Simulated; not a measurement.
# Timings for K4F4: PBE, RPA@PBE and more

K4F4 has 8 atoms, and is taken here as neutral and with spin multiplicity 1. A run at the RPA@PBE/def2-TZVP level (256 basis functions) took 17 s, on 4 threads of an Arm Neoverse V1, building on an earlier run.

Neighbour distances: K–K 4.47 to 4.48 Å, K–F 2.35 Å. Single points, computed with an electronic-structure code. Settings: no search from other starts. Each run used 4 threads of an Arm Neoverse V1.

| Method | Basis | Energy (hartree) | Correlation energy (hartree) | HOMO–LUMO gap (eV) | Wall time | Notes |
| --- | --- | --- | --- | --- | --- | --- |
| PBE-D4 | def2-TZVP (256 functions) | −2798.38518 | – | 4.46 | 7.0 s | started from an earlier run; also forces |
| B97M-V | def2-TZVP (256 functions) | −2798.86520 | – | 5.02 | 32 s | started from an earlier run |
| r²SCAN-D4 | def2-TZVP (256 functions) | −2799.32640 | – | 5.32 | 13 s | started from an earlier run |
| HF | STO-3G (72 functions) | −2764.53595 | – | 11.34 | 0.45 s |  |
| CAM-B3LYP-D4 | def2-TZVP (256 functions) | −2799.65565 | – | 8.74 | 11 s | started from an earlier run |
| PBE0-D4 | def2-TZVP (256 functions) | −2798.56483 | – | 6.80 | 13 s | started from an earlier run |
| ωB97X-V | def2-TZVP (256 functions) | −2799.16918 | – | 10.29 | 27 s | started from an earlier run |
| MP2 | def2-TZVP (256 functions) | −2796.62843 | −1.72978 | – | 11 s | 24 frozen orbitals; started from an earlier run |
| RPA@PBE | def2-TZVP (256 functions) | −2797.38204 | −2.56273 | – | 17 s | 24 frozen orbitals; started from an earlier run |

No ratio to PBE-D4/def2-TZVP is drawn for the higher levels, since the runs differ in settings.

The RPA@PBE/def2-TZVP run was launched with `dft run in.yaml --threads 4 --pin off --events-out ev --progress --plain --max-ram 4787MiB`.

Each time is the wall time of a single run on a host shared with other jobs, which makes it rough. The program was a development build of December 2026, and later builds may differ in speed. Results belong to these settings; their convergence is not shown here.
